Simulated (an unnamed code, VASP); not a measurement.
# Ga7AlAs8: PBEsol and HSE06

The system is a periodic cell of composition Ga7AlAs8. A run at the HSE06 level (96 atoms, 1×1×1 k mesh) took 2.1 min in the unnamed code, on one NVIDIA GB300 GPU and 8 threads of an Arm Neoverse V2.

Cell: 96 atoms, space group P1, edges of 11.954, 13.835 and 13.161 Å, angles of 90°, 22.67 Å³ per atom. Single point with forces, populations and analysis of states, computed with the unnamed code. Settings: plane waves to 420 eV with PAW; a 1×1×1 k mesh; no spin polarisation. HSE06 took 2.1 min on one NVIDIA GB300 GPU and 8 threads of an Arm Neoverse V2. Result: gap 1.53 eV, largest force 0.115 eV/Å.

The cell is the same as above. Single point with forces, stress and fields on a grid, run with VASP 6.6.1. Settings: plane waves to 500 eV with PAW (Al, As, Ga_d); a 1×1×1 shifted k mesh; no spin polarisation; symmetry off; PBEsol with 4 MPI ranks on an Intel Xeon 6975P-C (Granite Rapids). Result: gap 1.33 eV, pressure 0.2 GPa, largest force 0.019 eV/Å.

A busy host probably lengthened the run of PBEsol.

The HSE06 run was launched with `dft run in.yaml --threads 8 --pin off --max-ram 118750MiB --runs-dir r --events-out ev --progress --plain --backend cuda --devices 0,`.

Times are wall-clock times, each measured once on a host shared with other jobs, which makes it rough. Other jobs may have used the GPU too. The times of the unnamed code are those of a development build of December 2026. Gaps are read on the k mesh, which can miss the band edges. The results hold for the settings shown, and need not be converged.
